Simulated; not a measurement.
# The cost of calculations on SiH6S

SiH6S (SMILES S.[SiH4]) has 8 atoms, and is taken here as neutral and with spin multiplicity 1. A run at the CCSD(T)/def2-TZVPPD level (201 basis functions) needed 30 s, on 2 threads of an Arm Neoverse V1.

Neighbour distances: S–H 1.34 Å, Si–H 1.48 to 1.49 Å. No bond of normal length joins H2S and SiH4, which come within 3.31 Å. Single points, run with an electronic-structure code. Each run used 2 threads of an Arm Neoverse V1.

| Method | Basis | Energy (hartree) | Correlation energy (hartree) | HOMO–LUMO gap (eV) | Wall time | Notes |
| --- | --- | --- | --- | --- | --- | --- |
| BLYP-D4 | def2-TZVPPD (201 functions) | −691.28274 | – | – | 2.3 s |  |
| PBE-D4 | def2-TZVPPD (201 functions) | −690.95569 | – | – | 2.0 s |  |
| B97M-V | def2-TZVPPD (201 functions) | −691.11642 | – | – | 8.5 s |  |
| r²SCAN-D4 | def2-TZVPPD (201 functions) | −691.23178 | – | – | 3.9 s |  |
| HF | STO-3G (24 functions) | −682.22004 | – | – | 0.10 s |  |
| B3LYP-D4 | def2-TZVPPD (201 functions) | −691.35066 | – | – | 3.0 s |  |
| PBE0-D4 | def2-TZVPPD (201 functions) | −691.02425 | – | 7.48 | 2.6 s |  |
| ωB97M-V | def2-TZVPPD (201 functions) | −691.22351 | – | – | 9.0 s |  |
| B2PLYP | def2-TZVPPD (201 functions) | −691.03679 | – | – | 4.3 s | 10 frozen orbitals |
| MP2 | def2-QZVPPD (353 functions) | −690.35021 | −0.36404 | – | 13 s | 10 frozen orbitals |
| CCSD(T) | def2-TZVPPD (201 functions) | −690.37149 | −0.40562 | – | 30 s | 10 frozen orbitals |

With matching settings and hardware, ωB97M-V/def2-TZVPPD took about 4.4 times as long as PBE-D4/def2-TZVPPD, B2PLYP/def2-TZVPPD about 2.1 times and CCSD(T)/def2-TZVPPD about 15 times. No ratio to PBE-D4/def2-TZVPPD is drawn for MP2/def2-QZVPPD, since the runs differ in settings.

The CCSD(T)/def2-TZVPPD run was launched with `dft run in.yaml --threads 2 --pin off --events-out ev --progress --plain --max-ram 5222MiB`.

Each time is the wall time of a single run on a shared host, where other jobs can slow it. The times of the program are those of a development build of December 2026. Unless noted, its times include a search for a lower state from other starts. Results belong to these settings; their convergence is not shown here.
